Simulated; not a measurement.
How long does CCSD(T) take for AlH4SeO?

AlH4SeO has 7 atoms, and is taken here with a charge of +1 and with spin multiplicity 1. A run at the CCSD(T)/def2-TZVPP level (177 basis functions) needed 52 s, on 2 threads of an Arm Neoverse V2. Every run below took under a minute.

Neighbour distances include: Al–Se 2.70 Å, Se–O 1.86 Å, Al–O 1.91 Å, Se–H 1.48 Å. Single points, run with an electronic-structure code. Settings: def2-TZVPP (177 functions). Hardware for each run: 2 threads of an Arm Neoverse V2.

Method     Energy (hartree)  Correlation energy (hartree)  HOMO–LUMO gap (eV)  Wall time  Notes
PBE-D4     −2720.79578       –                             –                   2.5 s
r²SCAN-D4  −2721.29559       –                             –                   4.4 s
B3LYP-D4   −2721.44311       –                             –                   2.9 s
PBE0-D4    −2720.89331       –                             5.46                3.1 s
ωB97M-V    −2721.19192       –                             –                   10 s
CCSD(T)    −2719.37522       −0.63831                      –                   52 s       15 frozen orbitals

On like hardware and at like settings, r²SCAN-D4 took about 1.8 times as long as PBE-D4, ωB97M-V about 4.0 times and CCSD(T) about 21 times.

The CCSD(T) run was launched with:
    dft run in.yaml --threads 2 --pin off --events-out ev --progress --plain --max-ram 4352MiB

Times are wall-clock times, each measured once on a host shared with other jobs, which makes it rough. The program was a development build of December 2026, and later builds may differ in speed. Unless noted, its times include a search for a lower state from other starts. The results hold for the settings shown, and need not be converged.
